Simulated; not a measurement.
# What HF and r²SCAN cost for Ga2SiH5F

Ga2SiH5F (SMILES [F][GaH-]([SiH3])[GaH+]) has 9 atoms, and is taken here as neutral and with spin multiplicity 1. A run at the r²SCAN-D4/def2-SVP level (121 basis functions) took 1.2 s, on 2 threads of an Intel Xeon 6975P-C (Granite Rapids). Every run below took under ten seconds.

Neighbour distances include: Ga–Ga 2.94 Å, Ga–Si 2.41 Å, Ga–F 1.79 Å, Ga–H 1.62 to 1.85 Å. Single points, computed with an electronic-structure code. Hardware for each run: 2 threads of an Intel Xeon 6975P-C (Granite Rapids).

| Method | Basis | Energy (hartree) | HOMO–LUMO gap (eV) | Wall time | Notes |
| --- | --- | --- | --- | --- | --- |
| r²SCAN-D4 | def2-SVP (121 functions) | −4241.28653 | 2.40 | 1.2 s | no search from other starts |
| HF | STO-3G (55 functions) | −4188.18947 | – | 0.91 s |  |

No cost ratio is given, since the runs differ in settings.

The r²SCAN-D4/def2-SVP run was launched with `dft run input.yaml --threads 2 --pin off --max-ram 4350MiB --events-out events.jsonl --progress --plain --runs-dir runs`.

Times are wall-clock times, each measured once on a host shared with other jobs, which makes it rough. The program was a development build of December 2026, and later builds may differ in speed. Unless noted, its times include a search for a lower state from other starts. Results belong to these settings; their convergence is not shown here.
